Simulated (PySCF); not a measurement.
# What B97-D and PBE0 cost for C6H11N

C6H11N (SMILES CCC(C#N)CC) has 18 atoms, and is taken here as neutral and with spin multiplicity 1. A TDDFT calculation at the PBE0/def2-SVPD level (228 basis functions) needed 46 s in PySCF, on 1 thread of an Arm Neoverse V1.

Neighbour distances: C–N 1.14 Å, C–C 1.44 to 1.54 Å, C–H 1.09 to 1.10 Å. TDDFT calculations with polarisability, run with PySCF 2.14.0 (with in-house routines). Settings: density fitting. Hardware for each run: 1 thread of an Arm Neoverse V1.

| Method | Basis | Lowest singlet excitation (eV) | HOMO–LUMO gap (eV) | Wall time | Notes |
| --- | --- | --- | --- | --- | --- |
| B97-D | def2-SVP (153 functions) | 7.72 | 7.68 | 23 s | 1 singlet; Tamm–Dancoff |
| PBE0 | def2-SVPD (228 functions) | 7.79 | 9.46 | 46 s | 6 singlets and 2 triplets |

No cost ratio is given, since the runs differ in settings.

Each time is the wall time of a single run on a host shared with other jobs, which makes it rough. Results belong to these settings; their convergence is not shown here.
